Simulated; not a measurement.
The cost of calculations on GaPNH

GaPNH has 4 atoms, and is taken here with a charge of +1 and with spin multiplicity 2. A run at the CCSDT(Q)/cc-pVDZ level (64 basis functions) took 3.5 min, on 1 thread of an Arm Neoverse V1.

Neighbour distances: P–N 1.48 Å, Ga–H 1.71 Å. No bond of normal length joins GaH and PN, which come within 2.40 Å. Single points, run with an electronic-structure code. Settings: cc-pVDZ (64 functions).

Method     Energy (hartree)  Correlation energy (hartree)  Wall time  Hardware                         Notes
BLYP       −2321.21044       –                             3.9 s      1 thread, Arm Neoverse V1        unrestricted
PBE        −2320.62544       –                             9.5 s      1 thread, Intel Xeon at 2.5 GHz  unrestricted
r²SCAN     −2321.05444       –                             19 s       1 thread, Intel Xeon at 2.5 GHz  unrestricted; also forces
HF         −2318.62597       –                             47 s       1 thread, Intel Xeon at 2.5 GHz  unrestricted
B3LYP      −2321.19670       –                             10 s       1 thread, Intel Xeon at 2.5 GHz  unrestricted
CAM-B3LYP  −2321.21625       –                             6.5 s      1 thread, Arm Neoverse V1        unrestricted
ωB97M-V    −2320.98677       –                             34 s       1 thread, Intel Xeon at 2.5 GHz  unrestricted; also forces
B2PLYP     −2320.53638       –                             22 s       1 thread, Intel Xeon at 2.5 GHz  20 frozen orbitals; unrestricted
RPA@PBE    −2319.09721       −0.54178                      6.0 s      1 thread, Arm Neoverse V1        20 frozen orbitals; unrestricted
CCSD(T)    −2318.96851       −0.37396                      3.0 s      1 thread, Arm Neoverse V1        20 frozen orbitals; restricted open-shell; no search from other starts
CCSDT(Q)   −2318.97179       −0.37723                      3.5 min    1 thread, Arm Neoverse V1        20 frozen orbitals; restricted open-shell

No ratio to PBE is drawn for the higher levels, because of different hardware or settings or searches for a lower state. ⟨S²⟩ of the unrestricted determinant reaches 1.66, against 0.75 for a pure spin state. A busy host probably lengthened the run of HF.

The CCSDT(Q) run was launched with:
    dft run in.yaml --threads 1 --pin off --events-out ev --progress --plain --max-ram 2393MiB

Times are wall-clock times, each measured once on a shared host, where other jobs can slow it. The times of the program are those of a development build of December 2026. Unless noted, its times include a search for a lower state from other starts. The results hold for the settings shown, and need not be converged.
